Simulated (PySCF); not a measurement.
# What BLYP and B3LYP cost for PbH3S3

PbH3S3 has 7 atoms, and is taken here with a charge of +1 and with spin multiplicity 1. A run at the B3LYP level (95 basis functions) took 4.0 s in PySCF, on 2 threads of an Arm Neoverse V1, building on an earlier run. Every run below took under ten seconds.

Neighbour distances: Pb–S 2.48 Å, S–H 1.37 Å. Single points with forces, computed with PySCF 2.14.0. Settings: Pb def2-SVP with ECP60, S def2-SVP, H def2-SVP (95 functions); density fitting; started from an earlier run. Each run used 2 threads of an Arm Neoverse V1.

| Method | Energy (hartree) | HOMO–LUMO gap (eV) | Wall time |
| --- | --- | --- | --- |
| BLYP | −1388.61219 | 1.72 | 4.3 s |
| BP86 | −1388.92556 | 1.74 | 3.8 s |
| TPSS | −1388.66623 | 1.91 | 5.9 s |
| B3LYP | −1388.75826 | 3.23 | 4.0 s |

No ratio to BLYP is drawn for TPSS or B3LYP, because of a start from an earlier run.

The B3LYP run was launched with `OMP_NUM_THREADS=2 python run.py`.

Each time is the wall time of a single run on a host shared with other jobs, which makes it rough. Results belong to these settings; their convergence is not shown here.
